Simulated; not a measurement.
# The cost of calculations on GdRuC2

The system is a crystal of composition GdRuC2. A relaxation of cell and atoms at the r²SCAN level (8 atoms, 8×8×6 k mesh) needed 84 s, on 8 threads of an Intel Xeon 6975P-C (Granite Rapids). Every run below took under five minutes.

Starting cell: 8 atoms, space group Cmcm, edges of 5.155, 5.155 and 5.217 Å, angles of 90°, 90° and 129.7°, 13.33 Å³ per atom. Relaxations of cell and atoms, run with an electronic-structure code. Further output: populations. Settings: an 8×8×6 k mesh; spin-polarised.
- PBE (plane waves to 420 eV with PAW): 79 s on 8 threads of an AMD EPYC 7R43 (Zen 3); relaxed volume 13.30 Å³/atom, no gap, net moment 13.66 μB
- PBEsol (plane waves to 420 eV with PAW): 59 s on 8 threads of an Intel Xeon 6975P-C (Granite Rapids); relaxed volume 12.84 Å³/atom, no gap, net moment 13.67 μB
- r²SCAN (plane waves to 500 eV with PAW; also fields on a grid): 84 s on 8 threads of an Intel Xeon 6975P-C (Granite Rapids); relaxed volume 13.18 Å³/atom, no gap, net moment 13.60 μB

No ratio to PBE is drawn for r²SCAN, since the runs differ in hardware and settings.

The r²SCAN run was launched with `dft run input.yaml --threads 8 --pin off --max-ram 14336MiB --backend cpu --events-out ev --progress --plain --runs-dir out`.

Times are wall-clock times, each measured once on a shared host, where other jobs can slow it. The program was a development build of December 2026, and later builds may differ in speed. Some runs may not have reached the lowest state. The results hold for the settings shown, and need not be converged.
